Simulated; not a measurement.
# C2H7BSe at 11 levels of theory: results, times and hardware

C2H7BSe (SMILES CB[Se]C) has 11 atoms, and is taken here as neutral and with spin multiplicity 1. A run at the CCSD(T)/def2-TZVPP level (239 basis functions) finished in 87 s, on 4 threads of an Intel Xeon Platinum 8375C (Ice Lake). Every run below took under five minutes.

Neighbour distances include: C–Se 1.95 Å, B–Se 1.90 Å, B–C 1.56 Å, C–H 1.09 to 1.10 Å. Single points, run with an electronic-structure code. Hardware for each run: 4 threads of an Intel Xeon Platinum 8375C (Ice Lake).

| Method | Basis | Energy (hartree) | Correlation energy (hartree) | HOMO–LUMO gap (eV) | Dipole (D) | Wall time | Notes |
| --- | --- | --- | --- | --- | --- | --- | --- |
| BLYP-D4 | def2-TZVPP (239 functions) | −2506.87506 | – | 4.40 | – | 1.6 s |  |
| revPBE-D4 | def2-TZVPP (239 functions) | −2506.68290 | – | 4.45 | – | 1.5 s |  |
| B97M-V | def2-TZVPP (239 functions) | −2506.46750 | – | 4.97 | – | 6.0 s |  |
| r²SCAN-D4 | def2-TZVPP (239 functions) | −2506.81155 | – | 4.93 | 0.92 | 3.1 s | also forces |
| HSE06-D4 | def2-TZVPP (239 functions) | −2506.47043 | – | 5.59 | – | 2.5 s |  |
| LC-ωPBE | def2-TZVPP (239 functions) | −2506.49111 | – | 11.11 | – | 2.3 s |  |
| PBE0-D4 | def2-TZVPP (239 functions) | −2506.47509 | – | 6.36 | – | 2.1 s |  |
| PBE-QIDH | def2-TZVPP (239 functions) | −2506.13801 | – | – | – | 4.2 s | 12 frozen orbitals |
| MP2 | def2-QZVPP (470 functions) | −2505.52087 | −1.06720 | – | – | 20 s | 12 frozen orbitals |
| RPA@PBE | def2-TZVPP (239 functions) | −2505.57570 | −1.22164 | – | – | 3.7 s | 12 frozen orbitals |
| CCSD(T) | def2-TZVPP (239 functions) | −2505.20858 | −0.80708 | – | – | 87 s | 12 frozen orbitals |

On like hardware and at like settings, PBE-QIDH/def2-TZVPP took about 2.6 times as long as BLYP-D4/def2-TZVPP, RPA@PBE/def2-TZVPP about 2.3 times and CCSD(T)/def2-TZVPP about 54 times. No ratio to BLYP-D4/def2-TZVPP is drawn for r²SCAN-D4/def2-TZVPP or MP2/def2-QZVPP, since the runs differ in settings.

The CCSD(T)/def2-TZVPP run was launched with `dft run in.yaml --threads 4 --pin off --events-out ev --progress --plain --max-ram 10444MiB`.

Each time is the wall time of a single run on a host shared with other jobs, which makes it rough. The program was a development build of December 2026, and later builds may differ in speed. Unless noted, its times include a search for a lower state from other starts. Results belong to these settings; their convergence is not shown here.
